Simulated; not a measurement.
# The cost of calculations on Li2Mg

The system is a crystal of composition Li2Mg. A run at the r²SCAN level (12 atoms, 6×8×4 k mesh) took 3.0 min, on 4 threads of an Arm Neoverse N1. Every run below took under five minutes.

Cell: 12 atoms, space group P2_1/m, edges of 6.097, 4.418 and 9.102 Å, angles of 90°, 94.2° and 90°, 20.38 Å³ per atom. Single points with forces and stress, run with an electronic-structure code. Settings: no spin polarisation. Each one ran with 4 threads of an Arm Neoverse N1.
- PBE (plane waves to 420 eV with PAW; 4×4×2 mesh): 6.2 s; no gap, pressure 0.0 GPa, largest force 0.059 eV/Å
- r²SCAN (plane waves to 500 eV with PAW; 6×8×4 mesh; also bands on a path, DOS, populations and fields on a grid): 3.0 min; no gap, pressure 0.2 GPa, largest force 0.035 eV/Å

No ratio is drawn from the two times, since the runs differ in settings.

The r²SCAN run was launched with `dft run input.yaml --threads 4 --pin off --max-ram 8192MiB --backend cpu --events-out ev --progress --plain --runs-dir out`.

Each time is the wall time of a single run on a shared host, where other jobs can slow it. The times of the program are those of a development build of December 2026. Results belong to these settings; their convergence is not shown here.
